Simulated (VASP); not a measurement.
# Cu2Tl2GeTe: results and run times by method

The system is a crystal of composition Cu2Tl2GeTe. A run at the r²SCAN level (6 atoms, 12×12×4 k mesh) took 29 min in VASP, with 1 MPI rank on an AMD EPYC (Zen 5).

Cell: 6 atoms, space group P-3m1, edges of 4.310, 4.310 and 9.801 Å, angles of 90°, 90° and 120°, 26.28 Å³ per atom. Single points with forces and stress, computed with VASP 6.6.1. Settings: a 12×12×4 k mesh; no spin polarisation. Each run used 1 MPI rank on an AMD EPYC (Zen 5).
- PBE (plane waves to 600 eV with PAW (Cu, Ge_d, Te, Tl_d)): 8.2 min; no gap, pressure 0.2 GPa, largest force 0.004 eV/Å
- r²SCAN (plane waves to 660 eV with PAW (Cu, Ge_d, Te, Tl_d); also fields on a grid): 29 min; no gap, pressure −1.7 GPa, largest force 0.055 eV/Å

No cost ratio is given, since the runs differ in settings. The time of r²SCAN includes a first step with PBE, which took 8.4 min.

Each step of the r²SCAN run was launched with `mpirun -np 1 vasp_std > vasp.out`.

Each time is the wall time of a single run on a shared host, where other jobs can slow it. The results hold for the settings shown, and need not be converged.
